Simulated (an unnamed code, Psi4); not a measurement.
# What PBE and CCSD(T) cost for CHAuO

CHAuO has 4 atoms, and is taken here with a charge of +1 and with spin multiplicity 2. A run at the CCSD(T)/def2-TZVPP level (132 basis functions) took 58 s in the unnamed code, on 4 threads of an Arm Neoverse V2, building on an earlier run.

Neighbour distances: Au–C 1.97 Å, C–O 1.13 Å, Au–H 1.61 Å. Single points, run with the unnamed code. Settings: unrestricted; core potential. Each one ran with 4 threads of an Arm Neoverse V2.
- PBE-D4 (def2-TZVP, 108 functions; no search from other starts; started from an earlier run): 1.0 s; energy −249.27777 hartree
- r²SCAN-D4 (def2-TZVP, 108 functions; no search from other starts; started from an earlier run): 2.1 s; energy −249.35760 hartree
- PBE0-D4 (def2-TZVP, 108 functions): 1.1 s; energy −249.22552 hartree
- CCSD(T) (def2-TZVPP, 132 functions; 2 frozen orbitals; no search from other starts; started from an earlier run): 58 s; energy −248.80725 hartree, correlation energy −0.97277 hartree

No ratio to PBE-D4/def2-TZVP is drawn for r²SCAN-D4/def2-TZVP, PBE0-D4/def2-TZVP or CCSD(T)/def2-TZVPP, because of different settings or a start from an earlier run.

Another geometry was used too. Neighbour distances: Au–C 1.89 Å, C–O 1.14 Å, Au–H 1.45 Å. Single points, run with Psi4 1.11. Settings: def2-SVPD (86 functions); unrestricted; core potential. Each run used 1 thread of an Intel Xeon Platinum 8375C (Ice Lake).
- DSD-PBEP86 (2 frozen orbitals; density fitting for correlation): energy −248.64704 hartree
- MP3 (2 frozen orbitals): energy −248.29019 hartree, correlation energy −0.63459 hartree

The CCSD(T)/def2-TZVPP run was launched with `dft run in.yaml --threads 4 --pin off --events-out ev --progress --plain --max-ram 3916MiB`.

Each time is the wall time of a single run on a shared host, where other jobs can slow it. The times of the unnamed code are those of a development build of December 2026. Unless noted, its times include a search for a lower state from other starts. Results belong to these settings; their convergence is not shown here.
